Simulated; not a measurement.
The cost of calculations on LaScN2

The system is a crystal of composition LaScN2. A run at the HSE06 level (4 atoms, 6×6×6 k mesh) finished in 6.7 min, on 2 threads of an Arm Neoverse N1. Every run below took under ten minutes.

Cell: 4 atoms, space group R-3m, edges of 6.066 Å, angles of 33.1°, 14.79 Å³ per atom. Single points with forces and stress, computed with an electronic-structure code. Settings: no spin polarisation.

Method  Basis        k mesh  Gap (eV)  Pressure (GPa)  Largest force (eV/Å)  Wall time  Hardware                    Notes
PBE     PAW, 420 eV  8×8×8   0.07      1.0             0.010                 6.6 s      2 threads, Arm Neoverse N1  also bands on a path
r²SCAN  PAW, 500 eV  6×6×6   0.36      0.0             0.001                 2.4 s      4 threads, Arm Neoverse V2
HSE06   PAW, 420 eV  6×6×6   0.78      −1.3            0.138                 6.7 min    2 threads, Arm Neoverse N1  also bands on a path

No ratio to PBE is drawn for r²SCAN or HSE06, since the runs differ in hardware or settings.

Starting cell: 4 atoms, space group R-3m, edges of 6.072 Å, angles of 33.2°, 14.90 Å³ per atom. Relaxation of cell and atoms, run with an electronic-structure code. Settings: plane waves to 500 eV with PAW; an 8×8×8 k mesh; no spin polarisation. r²SCAN took 57 s on 2 threads of an Arm Neoverse N1. Result: relaxed volume 14.79 Å³/atom, gap 0.36 eV.

The HSE06 run was launched with:
    dft run input.yaml --threads 2 --pin off --max-ram 2211MiB --backend cpu --events-out ev --progress --plain --runs-dir out

Each time is the wall time of a single run on a shared host, where other jobs can slow it. The times of the program are those of a development build of December 2026. Gaps are read on the k mesh, which can miss the band edges. Results belong to these settings; their convergence is not shown here.
